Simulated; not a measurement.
# Timings for CHISi: HF and r²SCAN

CHISi (SMILES [Si]=CI) has 4 atoms, and is taken here as neutral and with spin multiplicity 1. A run at the r²SCAN-D4/def2-SVP level (63 basis functions) needed 2.4 s, on 1 thread of an Intel Xeon at 2.5 GHz (Skylake/Cascade Lake).

Neighbour distances: C–I 2.15 Å, Si–C 1.76 Å, C–H 1.08 Å. Single points, computed with an electronic-structure code. Each run used 1 thread of an Intel Xeon at 2.5 GHz (Skylake/Cascade Lake).

| Method | Basis | Energy (hartree) | Wall time | Notes |
| --- | --- | --- | --- | --- |
| r²SCAN-D4 | def2-SVP (63 functions) | −625.74984 | 2.4 s | no search from other starts; core potential |
| HF | STO-3G (42 functions) | −7174.15717 | 1.1 s |  |

No cost ratio is given, since the runs differ in settings.

The r²SCAN-D4/def2-SVP run was launched with `dft run input.yaml --threads 1 --pin off --max-ram 2610MiB --events-out events.jsonl --progress --plain --runs-dir runs`.

Times are wall-clock times, each measured once on a host shared with other jobs, which makes it rough. The times of the program are those of a development build of December 2026. Unless noted, its times include a search for a lower state from other starts. The results hold for the settings shown, and need not be converged.
